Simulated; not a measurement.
# The cost of calculations on ZnSiNH2Cl

ZnSiNH2Cl (SMILES N[Si][Zn][Cl]) has 6 atoms, and is taken here as neutral and with spin multiplicity 1. A run at the r²SCAN-D4/def2-SVP level (91 basis functions) took 2.1 s, on 2 threads of an Arm Neoverse V2. Every run below took under ten seconds.

Neighbour distances: Zn–Cl 2.28 Å, Zn–Si 2.36 Å, Si–N 1.71 Å, N–H 1.01 Å. Single points, run with an electronic-structure code. Hardware for each run: 2 threads of an Arm Neoverse V2.

| Method | Basis | Energy (hartree) | HOMO–LUMO gap (eV) | Wall time | Notes |
| --- | --- | --- | --- | --- | --- |
| r²SCAN-D4 | def2-SVP (91 functions) | −2584.42936 | 2.20 | 2.1 s | no search from other starts |
| HF | STO-3G (43 functions) | −2552.40081 | – | 2.5 s |  |

No cost ratio is given, since the runs differ in settings.

The r²SCAN-D4/def2-SVP run was launched with `dft run input.yaml --threads 2 --pin off --max-ram 4350MiB --events-out events.jsonl --progress --plain --runs-dir runs`.

Times are wall-clock times, each measured once on a shared host, where other jobs can slow it. The times of the program are those of a development build of December 2026. Unless noted, its times include a search for a lower state from other starts. The results hold for the settings shown, and need not be converged.
